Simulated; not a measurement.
Sc6RuTe2: results and run times by method

The system is a crystal of composition Sc6RuTe2. A relaxation of cell and atoms at the r²SCAN level (9 atoms, 6×6×10 k mesh) finished in 7.5 min, on 2 threads of an Intel Xeon at 2.5 GHz (Skylake/Cascade Lake). Every run below took under ten minutes.

Starting cell: 9 atoms, space group P-62m, edges of 7.743, 7.743 and 3.851 Å, angles of 90°, 90° and 120°, 22.22 Å³ per atom. Relaxations of cell and atoms, computed with an electronic-structure code. Settings: a 6×6×10 k mesh; no spin polarisation.

Method  Basis        Relaxed volume (Å³/atom)  Gap (eV)  Wall time  Hardware                                                 Notes
PBE     PAW, 420 eV  22.24                     none      3.2 min    2 threads, Arm Neoverse V1
PBEsol  PAW, 420 eV  21.29                     none      4.1 min    2 threads, Arm Neoverse V1                               also fields on a grid
r²SCAN  PAW, 500 eV  22.09                     none      7.5 min    2 threads, Intel Xeon at 2.5 GHz (Skylake/Cascade Lake)

No ratio to PBE is drawn for r²SCAN, since the runs differ in hardware and settings.

The r²SCAN run was launched with:
    dft run input.yaml --threads 2 --pin off --max-ram 5120MiB --backend cpu --events-out ev --progress --plain --runs-dir out

Each time is the wall time of a single run on a shared host, where other jobs can slow it. The times of the program are those of a development build of December 2026. The results hold for the settings shown, and need not be converged.
